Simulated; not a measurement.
# How long does CCSD(T) take for CHBIn?

CHBIn has 4 atoms, and is taken here as neutral and with spin multiplicity 2. A run at the CCSD(T)/def2-TZVP level (118 basis functions) finished in 2.8 min, on 1 thread of an AMD EPYC (Zen 3). Every run below took under five minutes.

Neighbour distances: In–C 2.31 Å, In–B 2.78 Å, B–C 1.36 Å, C–H 1.09 Å. Single points, computed with an electronic-structure code. Settings: unrestricted; core potential. Each one ran with 1 thread of an AMD EPYC (Zen 3).

| Method | Basis | Energy (hartree) | Correlation energy (hartree) | Dipole (D) | Wall time | Notes |
| --- | --- | --- | --- | --- | --- | --- |
| PBE0 | def2-TZVPD (139 functions) | −253.50151 | – | 2.06 | 25 s | also forces |
| CCSD(T) | def2-TZVP (118 functions) | −252.77875 | −0.52180 | – | 2.8 min | 6 frozen orbitals |

No ratio is drawn from the two times, since the runs differ in settings. ⟨S²⟩ of the unrestricted determinant reaches 1.02, against 0.75 for a pure spin state.

Another geometry was used too. Neighbour distances: In–C 2.46 Å, In–B 2.43 Å, B–C 1.35 Å, C–H 1.08 Å. Single point, computed with an electronic-structure code. Settings: def2-SVP (59 functions); unrestricted; no search from other starts; core potential. r²SCAN-D4 took 7.2 s on 1 thread of an AMD EPYC (Zen 3). Result: energy −253.53999 hartree.

The CCSD(T)/def2-TZVP run was launched with `dft run input.yaml --threads 1 --pin off --max-ram 2610MiB --events-out events.jsonl --progress --plain --runs-dir runs`.

Each time is the wall time of a single run on a host shared with other jobs, which makes it rough. The program was a development build of December 2026, and later builds may differ in speed. Unless noted, its times include a search for a lower state from other starts. Results belong to these settings; their convergence is not shown here.
